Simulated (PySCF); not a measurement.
# Timings for C6H15Cl3SSi2: KT3 and PBE0

C6H15Cl3SSi2 (SMILES CCCCS[Si](C)(Cl)[Si](C)(Cl)Cl) has 27 atoms, and is taken here as neutral and with spin multiplicity 1. An NMR calculation at the PBE0/6-31G* level (222 basis functions) needed 2.2 min in PySCF, on 1 thread of an Arm Neoverse N1. Every run below took under five minutes.

Neighbour distances include: Si–Cl 2.03 to 2.04 Å, Si–S 2.17 Å, Si–Si 2.33 Å, C–S 1.83 Å. NMR calculations, run with PySCF 2.14.0 (with in-house routines). Settings: 6-31G* (222 functions); density fitting. Each one ran with 1 thread of an Arm Neoverse N1.
- KT3: 1.9 min; mean C shielding 170.1 ppm, mean H shielding 31.32 ppm, HOMO–LUMO gap 4.10 eV
- PBE0: 2.2 min; mean C shielding 174.3 ppm, mean H shielding 31.19 ppm, HOMO–LUMO gap 6.02 eV

No cost ratio is given, since the runs differ in settings.

Each time is the wall time of a single run on a host shared with other jobs, which makes it rough. Results belong to these settings; their convergence is not shown here.
